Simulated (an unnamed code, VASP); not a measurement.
# What r²SCAN cost for AlBH6

The system is a crystal of composition AlBH6. A relaxation of cell and atoms at the r²SCAN+rVV10 level (8 atoms, 8×8×6 k mesh) needed 6.0 min in VASP, with 1 MPI rank on an AMD EPYC (Zen 5).

Starting cell: 8 atoms, space group P4/mmm, edges of 2.893, 2.893 and 4.636 Å, angles of 90°, 4.85 Å³ per atom. Relaxation of cell and atoms, run with VASP 6.6.1. Settings: plane waves to 550 eV with PAW (Al, B, H); an 8×8×6 k mesh; no spin polarisation. r²SCAN+rVV10 took 6.0 min with 1 MPI rank on an AMD EPYC (Zen 5). Result: relaxed volume 4.80 Å³/atom, no gap.

The time of r²SCAN+rVV10 includes a first relaxation with PBE, which took 47 s.

Starting cell: 8 atoms, space group P4/mmm, edges of 3.404, 3.404 and 6.795 Å, angles of 90°, 9.84 Å³ per atom. Relaxation of cell and atoms, computed with the unnamed code. Further output: fields on a grid. Settings: plane waves to 420 eV with PAW; a 6×6×4 k mesh; no spin polarisation; PBEsol. Result: relaxed volume 4.85 Å³/atom, no gap.

Each step of the r²SCAN+rVV10 run was launched with `mpirun -np 1 vasp_std > vasp.out`.

Times are wall-clock times, each measured once on a host shared with other jobs, which makes it rough. The unnamed code was a development build of December 2026. The results hold for the settings shown, and need not be converged.
